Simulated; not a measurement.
# ZnSiPH2: results and run times by method

ZnSiPH2 has 5 atoms, and is taken here with a charge of +1 and with spin multiplicity 1. A run at the r²SCAN-D4/def2-SVP level (77 basis functions) took 5.1 s, on 1 thread of an AMD EPYC (Zen 3). Every run below took under ten seconds.

Neighbour distances: Si–P 2.08 Å, P–H 1.42 Å, Si–H 1.51 Å. No bond of normal length joins SiPH2 and Zn, which come within 2.49 Å. Single points, run with an electronic-structure code. Each one ran with 1 thread of an AMD EPYC (Zen 3).

| Method | Basis | Energy (hartree) | Wall time | Notes |
| --- | --- | --- | --- | --- |
| r²SCAN-D4 | def2-SVP (77 functions) | −2410.53099 | 5.1 s | no search from other starts |
| HF | STO-3G (38 functions) | −2380.58011 | 4.2 s |  |

No ratio is drawn from the two times, since the runs differ in settings. A busy host probably lengthened the run of HF/STO-3G.

The r²SCAN-D4/def2-SVP run was launched with `dft run input.yaml --threads 1 --pin off --max-ram 2610MiB --events-out events.jsonl --progress --plain --runs-dir runs`.

Times are wall-clock times, each measured once on a host shared with other jobs, which makes it rough. The times of the program are those of a development build of December 2026. Unless noted, its times include a search for a lower state from other starts. The results hold for the settings shown, and need not be converged.
